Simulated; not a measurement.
# How long does CCSD(T) take for C3H6BNO3?

C3H6BNO3 (SMILES NBOC=COC=O) has 14 atoms, and is taken here as neutral and with spin multiplicity 1. A run at the CCSD(T)/def2-SVP level (142 basis functions) took 34 s, on 4 threads of an Arm Neoverse V1. Every run below took under a minute.

Neighbour distances include: C–O 1.20 to 1.39 Å, B–O 1.39 Å, C–C 1.34 Å, B–N 1.40 Å. Single points, run with an electronic-structure code. Hardware for each run: 4 threads of an Arm Neoverse V1.
- MP2 (def2-TZVPP, 332 functions; 8 frozen orbitals): 8.4 s; energy −422.52485 hartree, correlation energy −1.47413 hartree
- CCSD(T) (def2-SVP, 142 functions; 8 frozen orbitals): 34 s; energy −421.82416 hartree, correlation energy −1.26965 hartree

No ratio is drawn from the two times, since the runs differ in settings.

Another geometry was used too. Neighbour distances include: C–O 1.19 to 1.40 Å, B–O 1.36 Å, C–C 1.33 Å, B–N 1.40 Å. Single point, run with an electronic-structure code. Settings: def2-SVP (142 functions); no search from other starts. r²SCAN-D4 took 1.9 s on 4 threads of an Arm Neoverse V1. Result: energy −422.71394 hartree.

The CCSD(T)/def2-SVP run was launched with `dft run input.yaml --threads 4 --pin off --max-ram 7830MiB --events-out events.jsonl --progress --plain --runs-dir runs`.

Times are wall-clock times, each measured once on a shared host, where other jobs can slow it. The program was a development build of December 2026, and later builds may differ in speed. Unless noted, its times include a search for a lower state from other starts. The results hold for the settings shown, and need not be converged.
